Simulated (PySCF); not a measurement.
How long does PBE0 take for CHGdO2?

CHGdO2 has 5 atoms, and is taken here with a charge of +2 and with spin multiplicity 1. A run at the PBE0 level (80 basis functions) needed 3.1 s in PySCF, on 2 threads of an Arm Neoverse V1, building on an earlier run. Every run below took under ten seconds.

Neighbour distances: Gd–O 2.16 Å, Gd–C 2.55 Å, C–O 1.30 Å, C–H 1.12 Å. Single points with forces, computed with PySCF 2.14.0. Settings: Gd lcecp-1-SVP with ECP53, O def2-SVP, C def2-SVP, H def2-SVP (80 functions); density fitting; 7 f electrons in the core, outside the multiplicity; started from an earlier run. Hardware for each run: 2 threads of an Arm Neoverse V1.

Method     Energy (hartree)  HOMO–LUMO gap (eV)  Wall time
revPBE     −224.28425        4.15                3.3 s
TPSS       −224.33189        4.40                4.7 s
CAM-B3LYP  −224.18664        8.79                4.0 s
PBE0       −224.08345        6.59                3.1 s

No ratio to revPBE is drawn for TPSS, CAM-B3LYP or PBE0, because of a start from an earlier run.

The PBE0 run was launched with:
    OMP_NUM_THREADS=2 python run.py

Times are wall-clock times, each measured once on a shared host, where other jobs can slow it. Results belong to these settings; their convergence is not shown here.
